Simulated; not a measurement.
# Si5O4: results and run times by method

Si5O4 has 9 atoms, and is taken here as neutral and with spin multiplicity 1. A run at the CCSD(T)/def2-SVP level (146 basis functions) needed 27 s, on 4 threads of an Arm Neoverse V1, building on an earlier run. Every run below took under a minute.

Neighbour distances: Si–Si 2.51 Å, Si–O 1.67 to 1.94 Å. Single points, computed with an electronic-structure code. Settings: no search from other starts. Each run used 4 threads of an Arm Neoverse V1.

| Method | Basis | Energy (hartree) | Correlation energy (hartree) | HOMO–LUMO gap (eV) | Dipole (D) | Wall time | Notes |
| --- | --- | --- | --- | --- | --- | --- | --- |
| PBE-D4 | def2-TZVP (309 functions) | −1747.75236 | – | 1.64 | 0.16 | 7.0 s | started from an earlier run; also forces |
| r²SCAN-D4 | def2-TZVP (309 functions) | −1748.48151 | – | 1.84 | – | 13 s | started from an earlier run |
| HF | STO-3G (65 functions) | −1723.50082 | – | 8.90 | – | 0.45 s |  |
| BHLYP-D4 | def2-TZVP (309 functions) | −1748.63373 | – | 4.75 | – | 14 s | started from an earlier run |
| PBE0-D4 | def2-TZVP (309 functions) | −1747.84223 | – | 3.20 | – | 13 s | started from an earlier run |
| r²SCANh-D4 | def2-TZVP (309 functions) | −1748.44719 | – | 2.43 | – | 19 s | started from an earlier run |
| PBE-QIDH | def2-TZVP (309 functions) | −1747.33576 | – | – | – | 20 s | 29 frozen orbitals; started from an earlier run |
| MP2 | def2-TZVP (309 functions) | −1745.91087 | −1.43814 | – | – | 15 s | 29 frozen orbitals; started from an earlier run |
| CCSD(T) | def2-SVP (146 functions) | −1744.80635 | −1.22405 | – | – | 27 s | 29 frozen orbitals; started from an earlier run |

No ratio to PBE-D4/def2-TZVP is drawn for the higher levels, since the runs differ in settings.

The CCSD(T)/def2-SVP run was launched with `dft run in.yaml --threads 4 --pin off --events-out ev --progress --plain --max-ram 4787MiB`.

Each time is the wall time of a single run on a host shared with other jobs, which makes it rough. The program was a development build of December 2026, and later builds may differ in speed. Results belong to these settings; their convergence is not shown here.
